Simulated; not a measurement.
CHPSi at 11 levels of theory: results, times and hardware

CHPSi has 4 atoms, and is taken here with a charge of +1 and with spin multiplicity 2. A run at the CCSD(T)/cc-pVDZ level (55 basis functions) needed 61 s, on 1 thread of an Arm Neoverse V1. Every run below took under five minutes.

Neighbour distances: Si–P 2.02 Å, Si–C 1.73 Å, C–H 1.09 Å. Single points, computed with an electronic-structure code. Settings: cc-pVDZ (55 functions). Hardware for each run: 1 thread of an Arm Neoverse V1.

Method          Energy (hartree)  Correlation energy (hartree)  Wall time  Notes
PBE             −668.70277        –                             13 s       unrestricted
revPBE          −668.93124        –                             14 s       unrestricted
r²SCAN          −668.97931        –                             37 s       unrestricted
HF              −667.69230        –                             7.5 s      unrestricted
B3LYP           −669.08731        –                             17 s       unrestricted
PBE0            −668.75148        –                             13 s       unrestricted
ωB97M-V         −668.99118        –                             39 s       unrestricted
B2PLYP          −668.75151        –                             22 s       11 frozen orbitals; unrestricted
RPA@PBE         −668.13728        −0.52244                      14 s       11 frozen orbitals; unrestricted
SC-NEVPT2(9,9)  −667.95367        –                             16 s       frozen core; restricted open-shell
CCSD(T)         −667.99126        −0.29896                      61 s       11 frozen orbitals; unrestricted

No ratio to PBE is drawn for the higher levels, because of different settings or searches for a lower state. ⟨S²⟩ of the unrestricted determinant reaches 2.09, against 0.75 for a pure spin state. The T1 diagnostic reaches 0.066, so coupled cluster is less dependable here than usual.

The CCSD(T) run was launched with:
    dft run in.yaml --threads 1 --pin off --events-out ev --progress --plain --max-ram 2393MiB

Each time is the wall time of a single run on a shared host, where other jobs can slow it. The program was a development build of December 2026, and later builds may differ in speed. Unless noted, its times include a search for a lower state from other starts. Results belong to these settings; their convergence is not shown here.
